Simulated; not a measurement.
# Timings for GaSiH2O: r²SCAN, CCSD(T) and more

GaSiH2O (SMILES [O+]1=[Ga-2][SiH2]1) has 5 atoms, and is taken here with a charge of −1 and with spin multiplicity 1. A run at the CCSD(T)/def2-SVPD level (101 basis functions) took 20 s, on 1 thread of an Intel Xeon at 2.5 GHz (Skylake/Cascade Lake). Every run below took under a minute.

Neighbour distances: Ga–Si 2.56 Å, Ga–O 1.91 Å, Si–O 1.74 Å, Si–H 1.53 Å. Single points, computed with an electronic-structure code. Each run used 1 thread of an Intel Xeon at 2.5 GHz (Skylake/Cascade Lake).
- PBE0 (def2-TZVPD, 155 functions; also forces): 11 s; energy −2290.42896 hartree, HOMO–LUMO gap 3.36 eV
- MP2 (def2-TZVPPD, 176 functions; 15 frozen orbitals): 13 s; energy −2288.88458 hartree, correlation energy −0.59416 hartree
- CCSD(T) (def2-SVPD, 101 functions; 15 frozen orbitals): 20 s; energy −2288.40313 hartree, correlation energy −0.55457 hartree

No ratio to PBE0/def2-TZVPD is drawn for MP2/def2-TZVPPD or CCSD(T)/def2-SVPD, since the runs differ in settings.

Another geometry was used too. Neighbour distances: Ga–Si 2.44 Å, Ga–O 1.83 Å, Si–O 1.72 Å, Si–H 1.53 Å. Single point, run with an electronic-structure code. Settings: def2-SVPD (101 functions); no search from other starts. r²SCAN-D4 took 2.7 s on 1 thread of an Intel Xeon at 2.5 GHz (Skylake/Cascade Lake). Result: energy −2290.37827 hartree.

The CCSD(T)/def2-SVPD run was launched with `dft run input.yaml --threads 1 --pin off --max-ram 2610MiB --events-out events.jsonl --progress --plain --runs-dir runs`.

Times are wall-clock times, each measured once on a shared host, where other jobs can slow it. The program was a development build of December 2026, and later builds may differ in speed. Unless noted, its times include a search for a lower state from other starts. Results belong to these settings; their convergence is not shown here.
